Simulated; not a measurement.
Li6N2 at 3 levels of theory: results, times and hardware

Li6N2 has 8 atoms, and is taken here as neutral and with spin multiplicity 3, which need not be its ground state. A run at the PBE0-D4/def2-TZVP level (146 basis functions) took 8.0 s, on 4 threads of an Arm Neoverse V2. Every run below took under a minute.

Neighbour distances: N–N 1.42 Å, Li–N 1.70 to 1.90 Å, Li–Li 2.61 to 3.15 Å. Single points, run with an electronic-structure code. Settings: def2-TZVP (146 functions); unrestricted; no search from other starts. Each run used 4 threads of an Arm Neoverse V2.

Method     Energy (hartree)  Wall time  Notes
PBE-D4     −154.43549        6.0 s      started from an earlier run
r²SCAN-D4  −154.59982        13 s       started from an earlier run
PBE0-D4    −154.44718        8.0 s

No ratio to PBE-D4 is drawn for r²SCAN-D4 or PBE0-D4, because of different settings or a start from an earlier run. ⟨S²⟩ of the unrestricted determinant reaches 2.24, against 2.00 for a pure spin state.

The PBE0-D4 run was launched with:
    dft run in.yaml --threads 4 --pin off --events-out ev --progress --plain --max-ram 3916MiB

Each time is the wall time of a single run on a shared host, where other jobs can slow it. The times of the program are those of a development build of December 2026. The results hold for the settings shown, and need not be converged.
